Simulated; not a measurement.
# How long does PBE0 take for CH3SSn?

CH3SSn (SMILES [CH3][Sn-]=[S]) has 6 atoms, and is taken here with a charge of −1 and with spin multiplicity 3, which need not be its ground state. A run at the PBE0/def2-TZVPD level (166 basis functions) needed 10 s, on 2 threads of an Arm Neoverse V1. Every run below took under a minute.

Neighbour distances: Sn–S 2.35 Å, Sn–C 2.27 Å, C–H 1.10 Å. Single point, run with an electronic-structure code. Settings: def2-TZVPD (166 functions); unrestricted; core potential. PBE0 took 10 s on 2 threads of an Arm Neoverse V1. Result: energy −652.27712 hartree.

Another geometry was used too. Neighbour distances: Sn–S 2.31 Å, Sn–C 2.35 Å, C–H 1.09 Å. Single point, run with an electronic-structure code. Settings: def2-SVPD (103 functions); unrestricted; no search from other starts; core potential. r²SCAN-D4 took 3.3 s on 2 threads of an Arm Neoverse V1. Result: energy −652.30808 hartree.

The PBE0/def2-TZVPD run was launched with `dft run input.yaml --threads 2 --pin off --max-ram 4350MiB --events-out events.jsonl --progress --plain --runs-dir runs`.

Times are wall-clock times, each measured once on a shared host, where other jobs can slow it. The program was a development build of December 2026, and later builds may differ in speed. Unless noted, its times include a search for a lower state from other starts. The results hold for the settings shown, and need not be converged.
